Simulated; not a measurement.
What PBE and HSE06 cost for Ba2ClF3

The system is a crystal of composition Ba2ClF3. A run at the HSE06 level (6 atoms, 6×6×2 k mesh) took 21 s, on 4 threads of an Intel Xeon 6975P-C (Granite Rapids).

Cell: 6 atoms, space group P-3m1, edges of 4.438, 4.438 and 7.325 Å, angles of 90°, 90° and 120°, 20.83 Å³ per atom. Single points with forces and stress, run with an electronic-structure code. Settings: no spin polarisation.

Method  Basis        k mesh  Gap (eV)  Pressure (GPa)  Largest force (eV/Å)  Wall time  Hardware                                        Notes
PBE     PAW, 420 eV  6×6×2   5.91      1.5             0.107                 0.84 s     4 threads, Intel Xeon 6975P-C (Granite Rapids)
r²SCAN  PAW, 500 eV  6×6×4   6.55      0.0             0.002                 5.5 s      4 threads, Arm Neoverse V1                      also bands on a path and fields on a grid
HSE06   PAW, 420 eV  6×6×2   7.44      0.5             0.010                 21 s       4 threads, Intel Xeon 6975P-C (Granite Rapids)
PBE0    PAW, 420 eV  6×6×2   8.18      0.4             0.007                 78 s       4 threads, Arm Neoverse V1                      also bands on a path and fields on a grid

No ratio to PBE is drawn for r²SCAN, HSE06 or PBE0, because of different hardware or settings or a very short run. The gap is 1.53 eV wider with HSE06 than with PBE.

Starting cell: 6 atoms, space group P-3m1, edges of 4.471, 4.471 and 7.456 Å, angles of 90°, 90° and 120°, 21.51 Å³ per atom. Relaxations of cell and atoms, run with an electronic-structure code. Settings: a 6×6×4 k mesh; no spin polarisation. Each run used 4 threads of an Arm Neoverse V1.

Method  Basis        Relaxed volume (Å³/atom)  Gap (eV)  Wall time
LDA     PAW, 420 eV  19.17                     5.78      17 s
r²SCAN  PAW, 500 eV  20.83                     6.55      24 s

No ratio is drawn from the two times, since the runs differ in settings.

The HSE06 run was launched with:
    dft run input.yaml --threads 4 --pin off --max-ram 4608MiB --backend cpu --events-out ev --progress --plain --runs-dir out

Each time is the wall time of a single run on a shared host, where other jobs can slow it. The times of the program are those of a development build of December 2026. Gaps are read on the k mesh, which can miss the band edges. Results belong to these settings; their convergence is not shown here.
